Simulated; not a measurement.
# How long does PBE0 take for C2H6ClFSn?

C2H6ClFSn (SMILES [CH3][Sn]([CH3])([F])[Cl]) has 11 atoms, and is taken here as neutral and with spin multiplicity 3, which need not be its ground state. A run at the PBE0/def2-SVPD level (170 basis functions) took 20 s, on 2 threads of an Intel Xeon Platinum 8375C (Ice Lake). Every run below took under a minute.

Neighbour distances: Sn–Cl 2.35 Å, Sn–F 1.94 Å, Sn–C 2.13 Å, C–H 1.10 Å. Single point, computed with an electronic-structure code. Settings: def2-SVPD (170 functions); unrestricted; core potential. PBE0 took 20 s on 2 threads of an Intel Xeon Platinum 8375C (Ice Lake). Result: energy −853.43505 hartree.

Another geometry was used too. Neighbour distances: Sn–Cl 2.32 Å, Sn–F 2.00 Å, Sn–C 2.21 Å, C–H 1.08 Å. Single point, run with an electronic-structure code. Settings: def2-SVP (116 functions); unrestricted; no search from other starts; core potential. r²SCAN-D4 took 3.3 s on 2 threads of an Intel Xeon Platinum 8375C (Ice Lake). Result: energy −853.73458 hartree.

The PBE0/def2-SVPD run was launched with `dft run input.yaml --threads 2 --pin off --max-ram 4350MiB --events-out events.jsonl --progress --plain --runs-dir runs`.

Each time is the wall time of a single run on a shared host, where other jobs can slow it. The program was a development build of December 2026, and later builds may differ in speed. Unless noted, its times include a search for a lower state from other starts. Results belong to these settings; their convergence is not shown here.
